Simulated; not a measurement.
# What PBE and r²SCAN cost for NaTi2O2

The system is a crystal of composition NaTi2O2. A run at the r²SCAN level (5 atoms, 12×12×6 k mesh) finished in 63 s, on 1 thread of an Intel Xeon 6975P-C (Granite Rapids). Every run below took under five minutes.

Cell: 5 atoms, space group P-3m1, edges of 2.992, 2.992 and 7.898 Å, angles of 90°, 90° and 120°, 12.24 Å³ per atom. Single points with forces, stress, bands on a path, DOS, Bader charges, populations and fields on a grid, run with an electronic-structure code. Settings: a 12×12×6 k mesh; no spin polarisation. Each run used 1 thread of an Intel Xeon 6975P-C (Granite Rapids).

| Method | Basis | Gap (eV) | Pressure (GPa) | Largest force (eV/Å) | Wall time |
| --- | --- | --- | --- | --- | --- |
| PBE | PAW, 420 eV | none | 0.0 | 0.002 | 56 s |
| r²SCAN | PAW, 500 eV | none | −3.2 | 0.114 | 63 s |

No cost ratio is given, since the runs differ in settings.

The r²SCAN run was launched with `dft run input.yaml --threads 1 --pin off --max-ram 2560MiB --backend cpu --events-out ev --progress --plain --runs-dir out`.

Times are wall-clock times, each measured once on a shared host, where other jobs can slow it. The times of the program are those of a development build of December 2026. Results belong to these settings; their convergence is not shown here.
